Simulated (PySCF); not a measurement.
# C2H4AlBrClN at 4 levels of theory: results, times and hardware

C2H4AlBrClN (SMILES CC#[N+][AlH-]([Cl])[Br]) has 10 atoms, and is taken here as neutral and with spin multiplicity 1. An NMR calculation at the B3LYP/pcSseg-1 level (160 basis functions) took 16 s in PySCF, on 1 thread of an Arm Neoverse V2.

Neighbour distances include: Al–Br 2.29 Å, Al–Cl 2.13 Å, Al–N 2.01 Å, C–N 1.15 Å. NMR calculations, run with PySCF 2.14.0 (with in-house routines). Settings: pcSseg-1 (160 functions); density fitting.
- BLYP: 18 s on 1 thread of an Arm Neoverse V2; mean C shielding 114.3 ppm, mean H shielding 28.58 ppm, HOMO–LUMO gap 3.83 eV
- PBE: 18 s on 1 thread of an Arm Neoverse V2; mean C shielding 118.3 ppm, mean H shielding 28.38 ppm, HOMO–LUMO gap 3.93 eV
- B3LYP: 16 s on 1 thread of an Arm Neoverse V2; mean C shielding 116.8 ppm, mean H shielding 28.61 ppm, HOMO–LUMO gap 5.67 eV
- PBE0: 11 s on 1 thread of an Intel Xeon 6975P-C (Granite Rapids); mean C shielding 120.9 ppm, mean H shielding 28.45 ppm, HOMO–LUMO gap 6.23 eV

At the same numerical settings on the same kind of machine, B3LYP took about 0.89 times as long as PBE. A ratio under one can come from fewer iterations or a quieter host. No ratio to PBE is drawn for PBE0, since the runs differ in hardware.

Times are wall-clock times, each measured once on a shared host, where other jobs can slow it. Results belong to these settings; their convergence is not shown here.
